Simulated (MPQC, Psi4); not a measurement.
# MgNH2: results and run times by method

MgNH2 has 4 atoms, and is taken here with a charge of +1 and with spin multiplicity 1. A run at the MP2/def2-SVP level (42 basis functions) finished in 0.93 s in MPQC, on 1 thread of an Arm Neoverse V1, building on an earlier run. Every run below took under ten seconds.

Neighbour distances: Mg–N 1.90 Å, N–H 1.01 Å. Single point, computed with MPQC 2.3.1. Settings: def2-SVP (42 functions); started from an earlier run. MP2 (2 frozen orbitals) took 0.93 s on 1 thread of an Arm Neoverse V1. Result: energy −255.05027 hartree, correlation energy −0.20255 hartree.

Another geometry was used too. Neighbour distances: Mg–N 1.92 Å, N–H 1.03 Å. Single point, run with Psi4 1.11. Settings: cc-pVDZ (42 functions); density fitting. BP86 took 2.6 s on 1 thread of an Intel Xeon Platinum 8581C (Emerald Rapids). Result: energy −255.76205 hartree, HOMO–LUMO gap 0.36 eV.

The MP2/def2-SVP run was launched with `mpqc job.in > job.out`.

Times are wall-clock times, each measured once on a host shared with other jobs, which makes it rough. The results hold for the settings shown, and need not be converged.
